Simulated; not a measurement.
# C4H5ClN2O: results and run times by method

C4H5ClN2O (SMILES ClCCc1ncno1) has 13 atoms, and is taken here as neutral and with spin multiplicity 1. A run at the r²SCAN-D4/def2-SVP level (141 basis functions) needed 1.8 s, on 4 threads of an Arm Neoverse V1.

Neighbour distances include: C–Cl 1.79 Å, N–O 1.36 Å, C–O 1.33 Å, C–N 1.30 to 1.36 Å. Single points, run with an electronic-structure code. Each one ran with 4 threads of an Arm Neoverse V1.

| Method | Basis | Energy (hartree) | Wall time | Notes |
| --- | --- | --- | --- | --- |
| r²SCAN-D4 | def2-SVP (141 functions) | −799.71044 | 1.8 s | no search from other starts |
| HF | STO-3G (49 functions) | −788.41610 | 0.22 s |  |

No ratio is drawn from the two times, since the runs differ in settings.

The r²SCAN-D4/def2-SVP run was launched with `dft run input.yaml --threads 4 --pin off --max-ram 7830MiB --events-out events.jsonl --progress --plain --runs-dir runs`.

Each time is the wall time of a single run on a shared host, where other jobs can slow it. The program was a development build of December 2026, and later builds may differ in speed. Unless noted, its times include a search for a lower state from other starts. Results belong to these settings; their convergence is not shown here.
